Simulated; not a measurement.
# Ba2RuN2: results and run times by method

The system is a crystal of composition Ba2RuN2. A run at the HSE06 level (5 atoms, 6×6×6 k mesh) took 5.0 min, on 4 threads of an Arm Neoverse V2.

Cell: 5 atoms, space group I4/mmm, edges of 7.171 Å, angles of 146.2°, 146.2° and 48.5°, 22.71 Å³ per atom. Single points with forces and stress, computed with an electronic-structure code. Settings: no spin polarisation.

| Method | Basis | k mesh | Gap (eV) | Pressure (GPa) | Largest force (eV/Å) | Wall time | Hardware | Notes |
| --- | --- | --- | --- | --- | --- | --- | --- | --- |
| PBE | PAW, 420 eV | 6×6×6 | 0.09 | 0.8 | 0.201 | 2.1 s | 4 threads, Arm Neoverse V1 |  |
| r²SCAN | PAW, 500 eV | 8×8×8 | 0.07 | 0.0 | 0.001 | 8.7 s | 4 threads, Arm Neoverse V2 | also bands on a path |
| HSE06 | PAW, 420 eV | 6×6×6 | 0.29 | −0.8 | 0.437 | 5.0 min | 4 threads, Arm Neoverse V2 | also bands on a path |
| PBE0 | PAW, 420 eV | 6×6×6 | 0.83 | −0.7 | 0.427 | 4.7 min | 4 threads, Arm Neoverse V2 | also bands on a path |

No ratio to PBE is drawn for r²SCAN, HSE06 or PBE0, since the runs differ in hardware and settings. From PBE to HSE06 the gap goes from 0.09 to 0.29 eV.

Starting cell: 5 atoms, space group I4/mmm, edges of 7.202 Å, angles of 146.3°, 146.3° and 48.4°, 22.93 Å³ per atom. Relaxations of cell and atoms, run with an electronic-structure code. Settings: an 8×8×8 k mesh; no spin polarisation. Hardware for each run: 4 threads of an Arm Neoverse V2.

| Method | Basis | Relaxed volume (Å³/atom) | Gap (eV) | Wall time |
| --- | --- | --- | --- | --- |
| LDA | PAW, 420 eV | 21.16 | none | 22 s |
| r²SCAN | PAW, 500 eV | 22.71 | 0.07 | 36 s |

No ratio is drawn from the two times, since the runs differ in settings.

The HSE06 run was launched with `dft run input.yaml --threads 4 --pin off --max-ram 5529MiB --backend cpu --events-out ev --progress --plain --runs-dir out`.

Each time is the wall time of a single run on a shared host, where other jobs can slow it. The program was a development build of December 2026, and later builds may differ in speed. Gaps are read on the k mesh, which can miss the band edges. Results belong to these settings; their convergence is not shown here.
